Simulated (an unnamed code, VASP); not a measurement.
# How long does HSE06 take for CHO2?

The system is CHO2 in a periodic box. A run at the HSE06-D3(BJ) level (4 atoms, 1×1×1 k mesh) took 10 s in the unnamed code, on one NVIDIA H100 GPU and 2 threads of an AMD EPYC 7R13 (Zen 3).

Cell: 4 atoms, edges of 12.501, 13.001 and 13.501 Å, angles of 90°. Single points, computed with the unnamed code. Settings: a 1×1×1 k mesh; spin-polarised. Each one ran with one NVIDIA H100 GPU and 2 threads of an AMD EPYC 7R13 (Zen 3).

| Method | Basis | Gap (eV) | Largest force (eV/Å) | Net moment (μB) | Wall time | Notes |
| --- | --- | --- | --- | --- | --- | --- |
| PBE | PAW, 420 eV | 1.33 | 0.009 | 1.00 | 6.8 s | also forces |
| RPBE | PAW, 420 eV | 1.36 | 0.410 | 1.00 | 6.9 s | also forces |
| r²SCAN | PAW, 500 eV | 1.75 | 0.817 | 1.00 | 16 s | also forces |
| HSE06-D3(BJ) | PAW, 420 eV | – | – | 1.00 | 10 s |  |

No ratio to PBE is drawn for r²SCAN or HSE06-D3(BJ), since the runs differ in settings.

The cell is the same as above. Single points with forces, stress and populations, computed with VASP 6.6.1. Settings: a 1×1×1 k mesh; spin-polarised. Each run used 1 MPI rank on an Intel Xeon.

| Method | Basis | Gap (eV) | Largest force (eV/Å) | Net moment (μB) | Notes |
| --- | --- | --- | --- | --- | --- |
| PBE | PAW (C, H, O), 520 eV | 1.34 | 0.428 | 1.00 |  |
| r²SCAN | PAW (C, H, O), 580 eV | 1.75 | 0.292 | 1.00 | also fields on a grid |
| HSE06-D3(BJ) | PAW (C, H, O), 520 eV | 2.69 | 0.787 | 1.00 |  |

From PBE to HSE06-D3(BJ) the gap goes from 1.34 to 2.69 eV.

Another structure of this composition, at the start: 4 atoms, edges of 11.000, 11.500 and 12.000 Å, angles of 90°. Relaxations of the atoms, computed with the unnamed code. Further output: fields on a grid. Settings: a 1×1×1 k mesh; spin-polarised.

| Method | Basis | Net moment (μB) | Wall time | Hardware |
| --- | --- | --- | --- | --- |
| PBE | PAW, 420 eV | 1.00 | 16 s | 12 threads, Arm Neoverse N1 |
| r²SCAN | PAW, 500 eV | 1.00 | 2.3 min | 12 threads, Arm Neoverse V2 |

No cost ratio is given, since the runs differ in hardware and settings.

The r²SCAN (unnamed code, relaxation) run was launched with `dft run input.yaml --threads 12 --pin off --max-ram 20480MiB --backend cpu --events-out ev --progress --plain --runs-dir out`.

Times are wall-clock times, each measured once on a host shared with other jobs, which makes it rough. Other jobs may have used the GPU too. The unnamed code was a development build of December 2026, and later builds may differ in speed. With spin, its times can include a search for a lower state. Gaps lie between the cell's highest filled and lowest empty level on the k mesh. The results hold for the settings shown, and need not be converged.
